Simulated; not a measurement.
# Ba8CaZr7O24 at 2 levels of theory: results, times and hardware

The system is a supercell of composition Ba8CaZr7O24. A run at the HSE06 level (40 atoms, 1×1×1 shifted k mesh) finished in 33 s, on one NVIDIA GB200 GPU and 8 threads of an Arm Neoverse V2.

Cell: 40 atoms, edges of 8.362 Å, angles of 90°, 14.62 Å³ per atom. Single point with forces, populations and analysis of states, computed with an electronic-structure code. Settings: plane waves to 420 eV with PAW; a 1×1×1 shifted k mesh; spin-polarised; symmetry off. HSE06 took 33 s on one NVIDIA GB200 GPU and 8 threads of an Arm Neoverse V2. Result: gap 0.66 eV, largest force 0.359 eV/Å, net moment 2.00 μB.

At one k point in this cell, the results of HSE06 may be off.

Starting cell: 40 atoms, edges of 8.362 Å, angles of 90°, 14.62 Å³ per atom. Its atoms' positions may differ from those above. Relaxation of the atoms, run with an electronic-structure code. Further output: populations. Settings: plane waves to 420 eV with PAW; a 1×1×1 shifted k mesh; no spin polarisation; symmetry off. PBEsol took 42 s on 7 threads of an Arm Neoverse V2. Result: gap 0.02 eV.

The HSE06 run was launched with `dft run in.yaml --threads 8 --pin off --max-ram 118750MiB --runs-dir r --events-out ev --progress --plain --backend cuda --devices 0, --max-vram 170GiB`.

Each time is the wall time of a single run on a host shared with other jobs, which makes it rough. Other jobs may have used the GPU too. The program was a development build of December 2026, and later builds may differ in speed. With spin, its times can include a search for a lower state. Gaps lie between the cell's highest filled and lowest empty level on the k mesh. The 1×1×1 mesh is coarse, and a denser one would cost more. The results hold for the settings shown, and need not be converged.
